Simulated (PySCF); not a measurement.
# The cost of calculations on C5H7FO2S

C5H7FO2S (SMILES O=S1(=O)C=CCC1CF) has 16 atoms, and is taken here as neutral and with spin multiplicity 1. An NMR calculation at the PBE0/pcSseg-1 level (195 basis functions) finished in 49 s in PySCF, on 1 thread of an Intel Xeon Platinum 8488C (Sapphire Rapids).

Neighbour distances include: S–O 1.43 to 1.44 Å, C–S 1.79 to 1.84 Å, C–F 1.38 Å, C–C 1.32 to 1.52 Å. NMR calculations, run with PySCF 2.14.0 (with in-house routines). Settings: density fitting. Each one ran with 1 thread of an Intel Xeon Platinum 8488C (Sapphire Rapids).

| Method | Basis | Mean C shielding (ppm) | Mean H shielding (ppm) | HOMO–LUMO gap (eV) | Wall time | Notes |
| --- | --- | --- | --- | --- | --- | --- |
| B97-D | 6-31G (99 functions) | 109.5 | 28.57 | 4.98 | 24 s |  |
| PBE0 | pcSseg-1 (195 functions) | 92.9 | 27.05 | 7.32 | 49 s | also field gradients and fields on a grid |
| X3LYP | pcSseg-1 (195 functions) | 85.8 | 26.89 | 7.25 | 53 s | continuum solvent, dimethylsulfoxide; also field gradients |

No ratio to B97-D/6-31G is drawn for PBE0/pcSseg-1 or X3LYP/pcSseg-1, since the runs differ in settings.

Each time is the wall time of a single run on a host shared with other jobs, which makes it rough. Results belong to these settings; their convergence is not shown here.
